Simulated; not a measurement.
# Timings for CH4Cl2OSi: LDA, CCSD(T) and more

CH4Cl2OSi (SMILES OC(Cl)[SiH2]Cl) has 9 atoms, and is taken here as neutral and with spin multiplicity 1. A run at the CCSD(T)/def2-TZVPP level (244 basis functions) needed 2.3 min, on 4 threads of an Arm Neoverse V1.

Neighbour distances include: Si–Cl 2.06 Å, C–Cl 1.82 Å, Si–C 1.90 Å, C–O 1.38 Å. Single points, run with an electronic-structure code. Hardware for each run: 4 threads of an Arm Neoverse V1.

| Method | Basis | Energy (hartree) | Correlation energy (hartree) | HOMO–LUMO gap (eV) | Dipole (D) | Wall time | Notes |
| --- | --- | --- | --- | --- | --- | --- | --- |
| LDA | def2-TZVPP (244 functions) | −1320.71945 | – | 5.29 | – | 1.3 s |  |
| revPBE-D4 | def2-TZVPP (244 functions) | −1325.51897 | – | 5.48 | – | 2.2 s |  |
| B97M-V | def2-TZVPP (244 functions) | −1325.42381 | – | 6.09 | – | 11 s |  |
| r²SCAN-D4 | def2-TZVPP (244 functions) | −1325.61643 | – | 6.05 | 1.71 | 7.5 s | also forces |
| HSE06-D4 | def2-TZVPP (244 functions) | −1325.18865 | – | 6.92 | – | 3.9 s |  |
| PBE0-D4 | def2-TZVPP (244 functions) | −1325.21668 | – | 7.70 | – | 4.3 s |  |
| ωB97X-V | def2-TZVPP (244 functions) | −1325.54302 | – | 12.17 | – | 8.5 s |  |
| B2PLYP | def2-TZVPP (244 functions) | −1325.29420 | – | – | – | 6.0 s | 17 frozen orbitals |
| MP2 | def2-QZVPP (444 functions) | −1324.14978 | −0.99086 | – | – | 19 s | 17 frozen orbitals |
| RPA@PBE | def2-TZVPP (244 functions) | −1324.54856 | −1.49566 | – | – | 4.6 s | 17 frozen orbitals |
| CCSD(T) | def2-TZVPP (244 functions) | −1324.12320 | −1.00416 | – | – | 2.3 min | 17 frozen orbitals |

With matching settings and hardware, B2PLYP/def2-TZVPP took about 4.6 times as long as LDA/def2-TZVPP, RPA@PBE/def2-TZVPP about 3.5 times and CCSD(T)/def2-TZVPP about 100 times. No ratio to LDA/def2-TZVPP is drawn for r²SCAN-D4/def2-TZVPP or MP2/def2-QZVPP, since the runs differ in settings.

Neighbour distances at the start include: Si–Cl 2.09 Å, C–Cl 1.87 Å, Si–C 1.92 Å, C–O 1.38 Å. Geometry optimisations, run with an electronic-structure code.

| Method | Basis | Energy (hartree) | Dipole (D) | Wall time | Hardware |
| --- | --- | --- | --- | --- | --- |
| r²SCAN-D4 | def2-SVP (102 functions) | −1325.05865 | 1.94 | 72 s | 1 thread, Arm Neoverse V1 |
| PBE0-D4 | def2-TZVP (197 functions) | −1325.21433 | 1.74 | 36 s | 4 threads, Arm Neoverse V1 |

No cost ratio is given, since the runs differ in hardware and settings.

The CCSD(T)/def2-TZVPP run was launched with `dft run in.yaml --threads 4 --pin off --events-out ev --progress --plain --max-ram 10444MiB`.

Times are wall-clock times, each measured once on a host shared with other jobs, which makes it rough. The program was a development build of December 2026, and later builds may differ in speed. Unless noted, its times include a search for a lower state from other starts. Results belong to these settings; their convergence is not shown here.
